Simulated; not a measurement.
# Pb5SnS6: results and run times by method

The system is a crystal of composition Pb5SnS6. A run at the r²SCAN level (12 atoms, 12×12×2 k mesh) took 1.8 min, on 4 threads of an Intel Xeon Platinum 8259CL (Cascade Lake).

Cell: 12 atoms, space group P-3m1, edges of 4.231, 4.231 and 20.731 Å, angles of 90°, 90° and 120°, 26.78 Å³ per atom. Single points with forces and stress, computed with an electronic-structure code. Settings: no spin polarisation. Each one ran with 4 threads of an Intel Xeon Platinum 8259CL (Cascade Lake).
- PBE (plane waves to 420 eV with PAW; 6×6×1 mesh): 3.4 s; gap 0.30 eV, pressure 0.0 GPa, largest force 0.010 eV/Å
- r²SCAN (plane waves to 500 eV with PAW; 12×12×2 mesh; also bands on a path, DOS, populations and fields on a grid): 1.8 min; gap 0.52 eV, pressure −1.0 GPa, largest force 0.006 eV/Å

No ratio is drawn from the two times, since the runs differ in settings.

The r²SCAN run was launched with `dft run input.yaml --threads 4 --pin off --max-ram 8192MiB --backend cpu --events-out ev --progress --plain --runs-dir out`.

Each time is the wall time of a single run on a host shared with other jobs, which makes it rough. The program was a development build of December 2026, and later builds may differ in speed. Gaps are read on the k mesh, which can miss the band edges. Results belong to these settings; their convergence is not shown here.
